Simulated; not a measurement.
The cost of calculations on CCl2FNSi

CCl2FNSi has 6 atoms, and is taken here with a charge of −1 and with spin multiplicity 2. A run at the CCSD(T)/def2-SVP level (96 basis functions) took 35 s, on 1 thread of an Intel Xeon Platinum 8488C (Sapphire Rapids). Every run below took under a minute.

Neighbour distances: Si–Cl 2.23 Å, Si–F 1.65 Å, Si–C 1.90 Å, C–N 1.16 Å. Single points, computed with an electronic-structure code. Settings: def2-SVP (96 functions); unrestricted. Each run used 1 thread of an Intel Xeon Platinum 8488C (Sapphire Rapids).

Method   Energy (hartree)  Correlation energy (hartree)  Wall time  Notes
PBE      −1401.51396       –                             2.9 s
r²SCAN   −1402.07261       –                             7.8 s
HF       −1399.32726       –                             4.5 s
B3LYP    −1402.28112       –                             5.7 s
PBE0-D4  −1401.62359       –                             5.4 s
ωB97M-V  −1402.13743       –                             17 s
MP2      −1400.13291       −0.80566                      5.1 s      18 frozen orbitals
CCSD(T)  −1400.18847       −0.86122                      35 s       18 frozen orbitals

No ratio to PBE is drawn for the higher levels, because of different settings or searches for a lower state. MP2 gives 94 % of the correlation energy of CCSD(T).

The CCSD(T) run was launched with:
    dft run input.yaml --threads 1 --pin off --max-ram 3480MiB --events-out events.jsonl --progress --plain --runs-dir runs

Times are wall-clock times, each measured once on a host shared with other jobs, which makes it rough. The times of the program are those of a development build of December 2026. Unless noted, its times include a search for a lower state from other starts. The results hold for the settings shown, and need not be converged.
